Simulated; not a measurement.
# What HF and r²SCAN cost for C4H6ClNSi

C4H6ClNSi (SMILES N[SiH]1C=CC=C1Cl) has 13 atoms, and is taken here as neutral and with spin multiplicity 1. A run at the r²SCAN-D4/def2-SVP level (136 basis functions) finished in 2.4 s, on 2 threads of an Intel Xeon 6975P-C (Granite Rapids). Every run below took under ten seconds.

Neighbour distances include: C–Cl 1.72 Å, Si–N 1.72 Å, Si–C 1.88 to 1.90 Å, C–C 1.34 to 1.45 Å. Single points, computed with an electronic-structure code. Each one ran with 2 threads of an Intel Xeon 6975P-C (Granite Rapids).

| Method | Basis | Energy (hartree) | HOMO–LUMO gap (eV) | Wall time | Notes |
| --- | --- | --- | --- | --- | --- |
| r²SCAN-D4 | def2-SVP (136 functions) | −959.89895 | 3.23 | 2.4 s | no search from other starts |
| HF | STO-3G (49 functions) | −947.00275 | – | 0.36 s |  |

No ratio is drawn from the two times, since the runs differ in settings.

The r²SCAN-D4/def2-SVP run was launched with `dft run input.yaml --threads 2 --pin off --max-ram 5220MiB --events-out events.jsonl --progress --plain --runs-dir runs`.

Times are wall-clock times, each measured once on a host shared with other jobs, which makes it rough. The times of the program are those of a development build of December 2026. Unless noted, its times include a search for a lower state from other starts. The results hold for the settings shown, and need not be converged.
